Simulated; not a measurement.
# How long does r²SCAN take for CHS2Si?

CHS2Si (SMILES C12[si-]3[s+]1[s+]32) has 5 atoms, and is taken here with a charge of +1 and with spin multiplicity 1. A run at the r²SCAN-D4/def2-SVP level (73 basis functions) finished in 4.2 s, on 1 thread of an Intel Xeon at 2.5 GHz (Skylake/Cascade Lake). Every run below took under ten seconds.

Neighbour distances include: S–S 2.06 Å, Si–S 2.48 Å, C–S 1.81 Å, Si–C 1.92 Å. Single points, computed with an electronic-structure code. Hardware for each run: 1 thread of an Intel Xeon at 2.5 GHz (Skylake/Cascade Lake).

| Method | Basis | Energy (hartree) | Wall time | Notes |
| --- | --- | --- | --- | --- |
| r²SCAN-D4 | def2-SVP (73 functions) | −1123.77673 | 4.2 s | no search from other starts |
| HF | STO-3G (33 functions) | −1109.71203 | 0.70 s |  |

No cost ratio is given, since the runs differ in settings.

The r²SCAN-D4/def2-SVP run was launched with `dft run input.yaml --threads 1 --pin off --max-ram 2610MiB --events-out events.jsonl --progress --plain --runs-dir runs`.

Times are wall-clock times, each measured once on a host shared with other jobs, which makes it rough. The program was a development build of December 2026, and later builds may differ in speed. Unless noted, its times include a search for a lower state from other starts. The results hold for the settings shown, and need not be converged.
